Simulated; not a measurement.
# How long does CCSD(T) take for CHSeSi?

CHSeSi has 4 atoms, and is taken here with a charge of +1 and with spin multiplicity 1. A run at the CCSD(T)/def2-TZVPP level (135 basis functions) finished in 16 s, on 2 threads of an Arm Neoverse V2. Every run below took under a minute.

Neighbour distances: Si–Se 2.36 Å, C–Se 1.77 Å, Si–C 1.86 Å, C–H 1.09 Å. Single points, run with an electronic-structure code. Settings: def2-TZVPP (135 functions). Hardware for each run: 2 threads of an Arm Neoverse V2.

| Method | Energy (hartree) | Correlation energy (hartree) | HOMO–LUMO gap (eV) | Wall time | Notes |
| --- | --- | --- | --- | --- | --- |
| PBE-D4 | −2728.88400 | – | – | 1.4 s |  |
| r²SCAN-D4 | −2729.36632 | – | – | 3.0 s |  |
| B3LYP-D4 | −2729.49138 | – | – | 2.0 s |  |
| PBE0-D4 | −2728.98036 | – | 4.21 | 1.8 s |  |
| ωB97M-V | −2729.27096 | – | – | 7.0 s |  |
| CCSD(T) | −2727.46830 | −0.54253 | – | 16 s | 15 frozen orbitals |

On like hardware and at like settings, r²SCAN-D4 took about 2.2 times as long as PBE-D4, ωB97M-V about 5.2 times and CCSD(T) about 12 times.

The CCSD(T) run was launched with `dft run in.yaml --threads 2 --pin off --events-out ev --progress --plain --max-ram 4352MiB`.

Each time is the wall time of a single run on a host shared with other jobs, which makes it rough. The times of the program are those of a development build of December 2026. Unless noted, its times include a search for a lower state from other starts. The results hold for the settings shown, and need not be converged.
